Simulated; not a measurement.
How long does r²SCAN take for InP?

The system is a periodic cell of composition InP. A relaxation of cell and atoms at the r²SCAN+rVV10 level (8 atoms, 2×6×6 k mesh) needed 39 s, on 4 threads of an Arm Neoverse V2.

Starting cell: 8 atoms, edges of 10.712, 3.914 and 3.883 Å, angles of 90°, 20.35 Å³ per atom. Relaxation of cell and atoms, computed with an electronic-structure code. Further output: fields on a grid. Settings: plane waves to 500 eV with PAW; a 2×6×6 k mesh; no spin polarisation. r²SCAN+rVV10 took 39 s on 4 threads of an Arm Neoverse V2. Result: relaxed volume 20.53 Å³/atom, no gap.

Starting cell: 8 atoms, space group P1, edges of 10.809, 3.924 and 3.826 Å, angles of 90.3°, 90.2° and 89.8°, 20.29 Å³ per atom. Relaxation of cell and atoms, computed with an electronic-structure code. Settings: plane waves to 420 eV with PAW; a 2×4×4 k mesh; no spin polarisation. PBEsol took 25 s on 4 threads of an Arm Neoverse V2. Result: relaxed volume 20.31 Å³/atom, no gap.

The r²SCAN+rVV10 run was launched with:
    dft run input.yaml --threads 4 --pin off --max-ram 4608MiB --backend cpu --events-out ev --progress --plain --runs-dir out

Times are wall-clock times, each measured once on a host shared with other jobs, which makes it rough. The times of the program are those of a development build of December 2026. The results hold for the settings shown, and need not be converged.
